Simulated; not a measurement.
Al11GeAs12 at 2 levels of theory: results, times and hardware

The system is a supercell of composition Al11GeAs12 with a charge of −1 per cell. A run at the HSE06 level (24 atoms, 1×1×1 shifted k mesh) took 14 s, on one NVIDIA H100 GPU and 4 threads of an AMD EPYC 7R13 (Zen 3).

Cell: 24 atoms, edges of 8.024, 8.024 and 12.037 Å, angles of 60°, 22.83 Å³ per atom. Single point with forces, populations and analysis of states, computed with an electronic-structure code. Settings: plane waves to 420 eV with PAW; a 1×1×1 shifted k mesh; no spin polarisation; symmetry off. HSE06 took 14 s on one NVIDIA H100 GPU and 4 threads of an AMD EPYC 7R13 (Zen 3). Result: largest force 0.158 eV/Å.

At one k point in this cell, the results of HSE06 may be off.

Starting cell: 24 atoms, edges of 8.024, 8.024 and 12.037 Å, angles of 60°, 22.83 Å³ per atom. Its atoms' positions may differ from those above. Relaxation of the atoms, run with an electronic-structure code. Further output: populations. Settings: plane waves to 420 eV with PAW; a 1×1×1 shifted k mesh; no spin polarisation; symmetry off. PBEsol took 17 s on one NVIDIA H100 GPU and 4 threads of an AMD EPYC 7R13 (Zen 3). Result: gap 0.86 eV.

The HSE06 run was launched with:
    dft run in.yaml --threads 4 --pin off --max-ram 42750MiB --runs-dir r --events-out ev --progress --plain --backend cuda --devices 0, --max-vram 37GiB

Each time is the wall time of a single run on a host shared with other jobs, which makes it rough. Other jobs may have used the GPU too. The times of the program are those of a development build of December 2026. Gaps lie between the cell's highest filled and lowest empty level on the k mesh. The 1×1×1 mesh is coarse, and a denser one would cost more. Results belong to these settings; their convergence is not shown here.
